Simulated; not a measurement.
# Timings for CH3F2OSi: BLYP, CCSD(T) and more

CH3F2OSi (SMILES [CH2][Si](O)(F)F) has 8 atoms, and is taken here as neutral and with spin multiplicity 2. A run at the CCSD(T)/def2-TZVPP level (208 basis functions) needed 5.0 min, on 4 threads of an Arm Neoverse V2. Every run below took under ten minutes.

Neighbour distances include: Si–F 1.59 Å, Si–O 1.62 Å, Si–C 1.81 Å, O–H 0.96 Å. Single points, run with an electronic-structure code. Settings: unrestricted. Each run used 4 threads of an Arm Neoverse V2.

| Method | Basis | Energy (hartree) | Correlation energy (hartree) | Dipole (D) | Wall time | Notes |
| --- | --- | --- | --- | --- | --- | --- |
| BLYP-D4 | def2-TZVPP (208 functions) | −604.57590 | – | – | 2.3 s |  |
| revPBE-D4 | def2-TZVPP (208 functions) | −604.45206 | – | – | 2.1 s |  |
| B97M-V | def2-TZVPP (208 functions) | −604.44589 | – | – | 9.0 s |  |
| r²SCAN-D4 | def2-TZVPP (208 functions) | −604.45415 | – | 1.09 | 5.5 s | also forces |
| HSE06-D4 | def2-TZVPP (208 functions) | −604.15589 | – | – | 3.4 s |  |
| PBE0-D4 | def2-TZVPP (208 functions) | −604.17636 | – | – | 3.2 s |  |
| ωB97X-V | def2-TZVPP (208 functions) | −604.45999 | – | – | 7.5 s |  |
| PBE-QIDH | def2-TZVPP (208 functions) | −604.05479 | – | – | 4.7 s | 9 frozen orbitals |
| MP2 | def2-QZVPP (388 functions) | −603.72197 | −1.07637 | – | 16 s | 9 frozen orbitals |
| RPA@PBE | def2-TZVPP (208 functions) | −604.09196 | −1.53305 | – | 4.6 s | 9 frozen orbitals |
| CCSD(T) | def2-TZVPP (208 functions) | −603.66151 | −1.04083 | – | 5.0 min | 9 frozen orbitals |

No ratio to BLYP-D4/def2-TZVPP is drawn for the higher levels, because of different settings or searches for a lower state.

The CCSD(T)/def2-TZVPP run was launched with `dft run in.yaml --threads 4 --pin off --events-out ev --progress --plain --max-ram 10444MiB`.

Each time is the wall time of a single run on a shared host, where other jobs can slow it. The times of the program are those of a development build of December 2026. Unless noted, its times include a search for a lower state from other starts. Results belong to these settings; their convergence is not shown here.
